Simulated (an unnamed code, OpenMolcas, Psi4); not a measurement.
# CHClGaNO: results and run times by method

CHClGaNO has 6 atoms, and is taken here with a charge of +1 and with spin multiplicity 2.

Neighbour distances include: Ga–Cl 2.13 Å, Ga–N 1.82 Å, C–O 1.16 Å, C–N 1.20 Å. Single points, computed with Psi4 1.11. Settings: 6-31G* (94 functions); unrestricted.

| Method | Energy (hartree) | Correlation energy (hartree) | Wall time | Hardware | Notes |
| --- | --- | --- | --- | --- | --- |
| BLYP | −2553.17244 | – | 26 s | 1 thread, Intel Xeon 6975P-C (Granite Rapids) | also forces |
| PBE | −2552.47170 | – | 29 s | 1 thread, Intel Xeon 6975P-C (Granite Rapids) | also forces |
| r²SCAN | −2552.99829 | – | 49 s | 1 thread, Intel Xeon 6975P-C (Granite Rapids) |  |
| HF | −2549.89862 | – | 13 s | 1 thread, Intel Xeon Platinum 8559C (Emerald Rapids) | also forces |
| HSE06 | −2552.55808 | – | 70 s | 1 thread, Intel Xeon Platinum 8559C (Emerald Rapids) |  |
| PBE0 | −2552.52642 | – | 36 s | 1 thread, Intel Xeon 6975P-C (Granite Rapids) | also forces |
| ωB97M-V | −2552.94466 | – | 2.8 min | 1 thread, Intel Xeon Platinum 8488C (Sapphire Rapids) |  |
| B2PLYP | −2552.45747 | – | 27 s | 1 thread, Intel Xeon Platinum 8488C (Sapphire Rapids) | 17 frozen orbitals; density fitting for correlation |
| MP2 | −2550.69925 | −0.80063 | 11 s | 1 thread, Intel Xeon Platinum 8559C (Emerald Rapids) | 17 frozen orbitals |
| MP3 | −2550.67787 | −0.77925 | 12 s | 1 thread, Intel Xeon 6975P-C (Granite Rapids) | 17 frozen orbitals |

On like hardware and at like settings, PBE0 took about 1.2 times as long as PBE. No ratio to PBE is drawn for the other higher levels, since the runs differ in hardware or settings.

Another geometry was used too. Neighbour distances include: Ga–Cl 2.15 Å, Ga–N 1.89 Å, C–O 1.16 Å, C–N 1.23 Å. Single points, computed with the unnamed code. Settings: def2-SVP (97 functions); unrestricted. Hardware for each run: 1 thread of an Arm Neoverse V2.

| Method | Energy (hartree) | Correlation energy (hartree) | Notes |
| --- | --- | --- | --- |
| PBE | −2552.27899 | – |  |
| r²SCAN | −2552.81261 | – |  |
| HF | −2549.73587 | – |  |
| PBE0-D4 | −2552.34280 | – |  |
| MP2 | −2550.47906 | −0.74319 | 17 frozen orbitals |
| CCSD(T) | −2550.53858 | −0.80272 | 17 frozen orbitals |

No ratio to PBE is drawn for the higher levels, because of different settings or searches for a lower state. MP2 gives 93 % of the correlation energy of CCSD(T).

Neighbour distances include: Ga–Cl 2.13 Å, Ga–N 1.82 Å, C–O 1.16 Å, C–N 1.20 Å. Single points, computed with OpenMolcas 26.06. Settings: 6-31G* (94 functions); unrestricted. Each one ran with 1 thread of an Intel Xeon 6975P-C (Granite Rapids).

| Method | Energy (hartree) |
| --- | --- |
| PBE | −2552.47170 |
| r²SCAN | −2552.99842 |
| HF | −2549.93652 |
| PBE0 | −2552.53042 |

⟨S²⟩ of the unrestricted determinant reaches 0.91, against 0.75 for a pure spin state.

The CCSD(T)/def2-SVP run was launched with `dft run molecule.yaml --threads 1 --pin off --max-ram 3480MiB --events-out events.jsonl --progress --plain --runs-dir runs`.

Each time is the wall time of a single run on a host shared with other jobs, which makes it rough. The unnamed code was a development build of December 2026. The results hold for the settings shown, and need not be converged.
